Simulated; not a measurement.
# Timings for C3H10FNSi: PBE, CCSD(T) and more

C3H10FNSi (SMILES CC(C)[SiH](N)F) has 16 atoms, and is taken here as neutral and with spin multiplicity 1. A run at the CCSD(T)/def2-SVP level (138 basis functions) finished in 18 s, on 4 threads of an Arm Neoverse V2. Every run below took under five minutes.

Neighbour distances include: Si–F 1.64 Å, Si–N 1.71 Å, Si–C 1.87 Å, C–C 1.53 Å. Single points, computed with an electronic-structure code. Each run used 4 threads of an Arm Neoverse V2.

| Method | Basis | Energy (hartree) | Correlation energy (hartree) | HOMO–LUMO gap (eV) | Dipole (D) | Wall time | Notes |
| --- | --- | --- | --- | --- | --- | --- | --- |
| PBE0 | def2-SVPD (207 functions) | −563.82803 | – | 8.35 | 1.78 | 4.5 s | also forces |
| MP2 | def2-TZVPP (337 functions) | −563.60743 | −1.12010 | – | – | 6.3 s | 10 frozen orbitals |
| CCSD(T) | def2-SVP (138 functions) | −563.03256 | −0.97923 | – | – | 18 s | 10 frozen orbitals |

No ratio to PBE0/def2-SVPD is drawn for MP2/def2-TZVPP or CCSD(T)/def2-SVP, since the runs differ in settings.

Neighbour distances at the start include: Si–F 1.59 Å, Si–N 1.77 Å, Si–C 1.84 Å, C–C 1.55 to 1.56 Å. Geometry optimisations, computed with an electronic-structure code.

| Method | Basis | Energy (hartree) | Dipole (D) | Wall time | Hardware |
| --- | --- | --- | --- | --- | --- |
| PBE | def2-SVP (138 functions) | −563.73773 | 1.68 | 40 s | 2 threads, Arm Neoverse V2 |
| PBE0-D4 | cc-pVDZ (138 functions) | −564.11025 | 1.63 | 72 s | 2 threads, Intel Xeon Platinum 8488C (Sapphire Rapids) |

No cost ratio is given, since the runs differ in hardware and settings.

Another geometry was used too. Neighbour distances include: Si–F 1.62 Å, Si–N 1.72 Å, Si–C 1.90 Å, C–C 1.53 Å. Single point, computed with an electronic-structure code. Settings: def2-SVP (138 functions); no search from other starts. r²SCAN-D4 took 1.6 s on 4 threads of an Arm Neoverse V2. Result: energy −564.04858 hartree.

The CCSD(T)/def2-SVP run was launched with `dft run input.yaml --threads 4 --pin off --max-ram 7830MiB --events-out events.jsonl --progress --plain --runs-dir runs`.

Times are wall-clock times, each measured once on a host shared with other jobs, which makes it rough. The program was a development build of December 2026, and later builds may differ in speed. Unless noted, its times include a search for a lower state from other starts. The results hold for the settings shown, and need not be converged.
